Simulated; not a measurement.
# InSiH3OF: results and run times by method

InSiH3OF (SMILES [H].[In].[O][SiH2]F) has 7 atoms, and is taken here as neutral and with spin multiplicity 2. A run at the r²SCAN-D4/def2-SVP level (87 basis functions) needed 1.8 s, on 2 threads of an Intel Xeon 6975P-C (Granite Rapids). Every run below took under ten seconds.

Neighbour distances: Si–F 1.75 Å, Si–O 1.52 Å, Si–H 1.47 to 1.52 Å. No bond of normal length joins SiH2OF, In and H, which come within 2.34 Å. Single points, computed with an electronic-structure code. Settings: unrestricted. Each one ran with 2 threads of an Intel Xeon 6975P-C (Granite Rapids).
- r²SCAN-D4 (def2-SVP, 87 functions; no search from other starts; core potential): 1.8 s; energy −656.20988 hartree
- HF (STO-3G, 49 functions): 6.3 s; energy −6141.89257 hartree

No cost ratio is given, since the runs differ in settings. ⟨S²⟩ of the unrestricted determinant reaches 1.14, against 0.75 for a pure spin state.

The r²SCAN-D4/def2-SVP run was launched with `dft run input.yaml --threads 2 --pin off --max-ram 4350MiB --events-out events.jsonl --progress --plain --runs-dir runs`.

Each time is the wall time of a single run on a host shared with other jobs, which makes it rough. The program was a development build of December 2026, and later builds may differ in speed. Unless noted, its times include a search for a lower state from other starts. Results belong to these settings; their convergence is not shown here.
